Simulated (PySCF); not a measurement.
# What RPA@PBE and G₀W₀@PBE0 cost for BGeH4Cl

The system is BGeH4Cl in a periodic box. A run at the G₀W₀@PBE0 level (7 atoms, 1×1×1 k mesh) needed 29 s in PySCF, on 2 threads of an Intel Xeon at 2.7 GHz, building on an earlier run. Every run below took under a minute.

Cell: 7 atoms, edges of 13.000, 13.000 and 12.000 Å, angles of 90°. Single points, computed with PySCF 2.14.0. Settings: Gaussian basis 6-31g* (all-electron); a 1×1×1 k mesh; no spin polarisation; integrals read from an earlier run. Hardware for each run: 2 threads of an Intel Xeon at 2.7 GHz.

| Method | Gap (eV) | Correlation energy (eV/atom) | Wall time | Notes |
| --- | --- | --- | --- | --- |
| RPA@PBE | – | −2.768 | 39 s | 15 frozen bands; time includes a second solve with a finite-size correction |
| G₀W₀@PBE0 | 9.53 | – | 29 s | 15 frozen bands |

No cost ratio is given, because of a start from an earlier run. The 9.53 eV of G₀W₀@PBE0 is a quasiparticle gap; its starting point has 5.72 eV.

The G₀W₀@PBE0 run was launched with `OMP_NUM_THREADS=2 python -u run.py > log`.

Each time is the wall time of a single run on a host shared with other jobs, which makes it rough. Gaps lie between the cell's highest filled and lowest empty level on the k mesh. The results hold for the settings shown, and need not be converged.
